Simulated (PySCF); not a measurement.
# Timings for C6H12OP2: CAM-B3LYP and PBE0

C6H12OP2 (SMILES CC=CP(C)(=O)C=CP) has 21 atoms, and is taken here as neutral and with spin multiplicity 1. An NMR calculation at the PBE0/pcSseg-1 level (227 basis functions) finished in 37 s in PySCF, on 1 thread of an Arm Neoverse V2. Every run below took under a minute.

Neighbour distances include: P–O 1.50 Å, C–P 1.80 to 1.82 Å, C–C 1.34 to 1.49 Å, P–H 1.43 Å. NMR calculations, computed with PySCF 2.14.0 (with in-house routines). Settings: pcSseg-1 (227 functions); density fitting. Hardware for each run: 1 thread of an Arm Neoverse V2.

| Method | Mean C shielding (ppm) | Mean H shielding (ppm) | HOMO–LUMO gap (eV) | Wall time | Notes |
| --- | --- | --- | --- | --- | --- |
| CAM-B3LYP | 76.5 | 27.73 | 8.56 | 52 s |  |
| PBE0 | 80.7 | 27.49 | 6.19 | 37 s | continuum solvent, chloroform |

No ratio is drawn from the two times, since the runs differ in settings.

Each time is the wall time of a single run on a shared host, where other jobs can slow it. Results belong to these settings; their convergence is not shown here.
